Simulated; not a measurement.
How long does HSE06 take for Si16C16O?

The system is a supercell of composition Si16C16O with a charge of −2 per cell. A run at the HSE06 level (33 atoms, 1×1×1 shifted k mesh) finished in 9.7 s, on 8 threads of an Intel Xeon Platinum 8175M (Skylake).

Cell: 33 atoms, edges of 7.586 Å, angles of 109.5°, 10.18 Å³ per atom. Single points with forces, computed with an electronic-structure code. Settings: no spin polarisation.

Method  Basis                         k mesh         Gap (eV)  Largest force (eV/Å)  Wall time  Hardware
LDA     PAW (an earlier set), 420 eV  1×1×1 shifted  3.67      0.182                 1.6 s      8 threads, Intel Xeon Platinum 8175M (Skylake)
PBE     PAW (an earlier set), 420 eV  2×2×2 shifted  2.42      0.304                 2.6 s      8 threads, Intel Xeon Platinum 8175M (Skylake)
r²SCAN  PAW (an earlier set), 500 eV  1×1×1 shifted  4.18      0.363                 3.1 s      8 threads, Intel Xeon Platinum 8175M (Skylake)
HSE06   PAW (an earlier set), 420 eV  1×1×1 shifted  4.87      0.383                 9.7 s      8 threads, Intel Xeon Platinum 8175M (Skylake)
HSE06   PAW (an earlier set), 420 eV  1×1×1 shifted  4.87      0.383                 18 s       1 × NVIDIA H100 + 2 threads, AMD EPYC 7R13 (Zen 3)

At the same numerical settings on the same kind of machine, HSE06 (CPU) took about 6.2 times as long as LDA. No ratio to LDA is drawn for r²SCAN or HSE06 (GPU), since the runs differ in hardware or settings. From LDA to HSE06 (CPU) the gap goes from 3.67 to 4.87 eV. A busy host probably lengthened the run of HSE06 (GPU).

The HSE06 (CPU) run was launched with:
    dft run input.yaml --threads 8 --pin off --max-ram 19783MiB --backend cpu --events-out ev --progress --plain --runs-dir out

Times are wall-clock times, each measured once on a host shared with other jobs, which makes it rough. Other jobs may have used the GPU too. The times of the program are those of a development build of December 2026. Gaps lie between the cell's highest filled and lowest empty level on the k mesh. The 1×1×1 mesh is coarse, and a denser one would cost more. The results hold for the settings shown, and need not be converged.
